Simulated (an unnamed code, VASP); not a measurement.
# MgO2 at 5 levels of theory: results, times and hardware

The system is a crystal of composition MgO2. A run at the G₀W₀@PBEsol level (12 atoms, 2×2×2 k mesh) finished in 2.3 s in the unnamed code, on one NVIDIA H100 GPU and 2 threads of an AMD EPYC 7R13 (Zen 3).

Cell: 12 atoms, space group Pa-3, edges of 4.829 Å, angles of 90°, 9.38 Å³ per atom. Single points, run with the unnamed code. Settings: no spin polarisation.

| Method | Basis | k mesh | Gap (eV) | Pressure (GPa) | Largest force (eV/Å) | Wall time | Hardware | Notes |
| --- | --- | --- | --- | --- | --- | --- | --- | --- |
| PBE | PAW, 420 eV | 3×3×3 | 4.02 | 5.6 | 0.081 | 0.95 s | 2 threads, Arm Neoverse V1 | also forces and stress |
| r²SCAN | PAW, 500 eV | 4×4×4 | 4.63 | 0.2 | 0.210 | 5.7 s | 4 threads, Intel Xeon at 2.5 GHz (Skylake/Cascade Lake) | also forces and stress |
| HSE06 | PAW, 420 eV | 4×4×4 | 6.31 | −1.2 | 0.948 | 26 s | 1 × NVIDIA H100 + 2 threads, AMD EPYC 7R13 (Zen 3) | also forces, stress, bands on a path and fields on a grid |
| PBE0 | PAW, 420 eV | 4×4×4 | 7.09 | −1.2 | 0.948 | 26 s | 1 × NVIDIA H100 + 2 threads, AMD EPYC 7R13 (Zen 3) | also forces, stress and bands on a path |
| G₀W₀@PBEsol | PAW, 420 eV | 2×2×2 | 7.30 | – | – | 2.3 s | 1 × NVIDIA H100 + 2 threads, AMD EPYC 7R13 (Zen 3) | 218 empty bands; screening to 90 eV; contour deformation |

No ratio to PBE is drawn for the higher levels, since the runs differ in hardware and settings. The 7.30 eV of G₀W₀@PBEsol is a quasiparticle gap; its starting point has 3.94 eV.

The starting cell is the same as above. Relaxations of cell and atoms, run with VASP 6.6.1. Settings: plane waves to 600 eV with PAW (Mg, O); a 6×6×6 k mesh; no spin polarisation.

| Method | Relaxed volume (Å³/atom) | Gap (eV) | Hardware |
| --- | --- | --- | --- |
| PBE | 9.72 | 3.81 | 1 MPI rank, Intel Xeon 6975P-C (Granite Rapids) |
| r²SCAN | 9.35 | 4.61 | 4 MPI ranks, Intel Xeon 6975P-C (Granite Rapids) |

The cell relaxes to 9.35 Å³ per atom with r²SCAN, against 9.72 with PBE.

The r²SCAN (VASP) run was launched with `mpirun -np 4 vasp_std > vasp.out`.

Times are wall-clock times, each measured once on a shared host, where other jobs can slow it. Other jobs may have used the GPU too. The times of the unnamed code are those of a development build of December 2026. Gaps are read on the k mesh, which can miss the band edges. The results hold for the settings shown, and need not be converged.
